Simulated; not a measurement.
# How long does PBE0 take for Al2H6O6?

Al2H6O6 has 14 atoms, and is taken here with a charge of +1 and with spin multiplicity 2. A run at the PBE0-D4/def2-TZVP level (296 basis functions) needed 27 s, on 4 threads of an Intel Xeon Platinum 8259CL (Cascade Lake), building on an earlier run.

Neighbour distances include: Al–Al 2.95 Å, Al–O 1.65 to 2.01 Å, O–O 1.33 Å, Al–H 1.56 Å. Single points, run with an electronic-structure code. Settings: def2-TZVP (296 functions); unrestricted; no search from other starts; started from an earlier run. Each one ran with 4 threads of an Intel Xeon Platinum 8259CL (Cascade Lake).
- PBE-D4: 8.5 s; energy −939.23509 hartree
- PBE0-D4: 27 s; energy −939.27090 hartree

No cost ratio is given, because of a start from an earlier run.

The PBE0-D4 run was launched with `dft run in.yaml --threads 4 --pin off --events-out ev --progress --plain --max-ram 8704MiB`.

Times are wall-clock times, each measured once on a shared host, where other jobs can slow it. The times of the program are those of a development build of December 2026. The results hold for the settings shown, and need not be converged.
